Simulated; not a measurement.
# GeOF: results and run times by method

GeOF has 3 atoms, and is taken here with a charge of +1 and with spin multiplicity 3, which need not be its ground state. A run at the CCSDT(Q)/cc-pVDZ level (55 basis functions) needed 77 s, on 1 thread of an Arm Neoverse V2. Every run below took under five minutes.

Neighbour distances: Ge–F 1.74 Å, Ge–O 1.87 Å. Single points, computed with an electronic-structure code.

| Method | Basis | Energy (hartree) | Correlation energy (hartree) | Wall time | Hardware | Notes |
| --- | --- | --- | --- | --- | --- | --- |
| PBE | cc-pVDZ (55 functions) | −2251.14603 | – | 6.5 s | 1 thread, Arm Neoverse V2 | unrestricted |
| B97M-V | cc-pVDZ (55 functions) | −2251.17464 | – | 34 s | 1 thread, Arm Neoverse V2 | unrestricted |
| r²SCAN | cc-pVDZ (55 functions) | −2251.53564 | – | 22 s | 1 thread, Arm Neoverse V2 | unrestricted; also forces |
| HF | cc-pVDZ (55 functions) | −2249.27802 | – | 3.2 s | 1 thread, Arm Neoverse V2 | unrestricted |
| B3LYP | cc-pVDZ (55 functions) | −2251.66517 | – | 4.0 s | 1 thread, Arm Neoverse V2 | unrestricted |
| r²SCANh | cc-pVDZ (55 functions) | −2251.51472 | – | 8.5 s | 1 thread, Arm Neoverse V2 | unrestricted |
| ωB97M-V | cc-pVDZ (55 functions) | −2251.46626 | – | 22 s | 1 thread, Arm Neoverse V2 | unrestricted; also forces |
| B2PLYP | cc-pVDZ (55 functions) | −2251.07917 | – | 13 s | 1 thread, Arm Neoverse V2 | 16 frozen orbitals; unrestricted |
| MP2 | cc-pVDZ (55 functions) | −2249.65809 | −0.38005 | 12 s | 1 thread, Arm Neoverse V2 | 16 frozen orbitals; unrestricted |
| RPA@PBE | cc-pVDZ (55 functions) | −2249.85522 | −0.64341 | 11 s | 1 thread, Arm Neoverse V2 | 16 frozen orbitals; unrestricted |
| CCSD(T) | cc-pVDZ (55 functions) | −2249.69433 | −0.41630 | 49 s | 1 thread, Arm Neoverse V2 | 16 frozen orbitals; unrestricted; also forces |
| CCSD(T) | def2-TZVPP (110 functions) | −2249.92171 | −0.55509 | 27 s | 1 × NVIDIA H100 + 2 threads, AMD EPYC 7R13 (Zen 3) | 16 frozen orbitals; restricted open-shell |
| BCCD(T) | cc-pVDZ (55 functions) | −2249.69463 | −0.41661 | 21 s | 1 thread, Arm Neoverse V2 | 16 frozen orbitals; unrestricted |
| CCSDT(Q) | cc-pVDZ (55 functions) | −2249.69781 | −0.41977 | 77 s | 1 thread, Arm Neoverse V2 | 16 frozen orbitals; unrestricted |

No ratio to PBE/cc-pVDZ is drawn for the higher levels, because of different hardware or settings or searches for a lower state. CCSDT(Q)/cc-pVDZ lies 3.48 millihartree below CCSD(T)/cc-pVDZ.

The CCSDT(Q)/cc-pVDZ run was launched with `dft run in.yaml --threads 1 --pin off --events-out ev --progress --plain --max-ram 2393MiB`.

Each time is the wall time of a single run on a host shared with other jobs, which makes it rough. Other jobs may have used the GPU too. The times of the program are those of a development build of December 2026. Unless noted, its times include a search for a lower state from other starts. The results hold for the settings shown, and need not be converged.
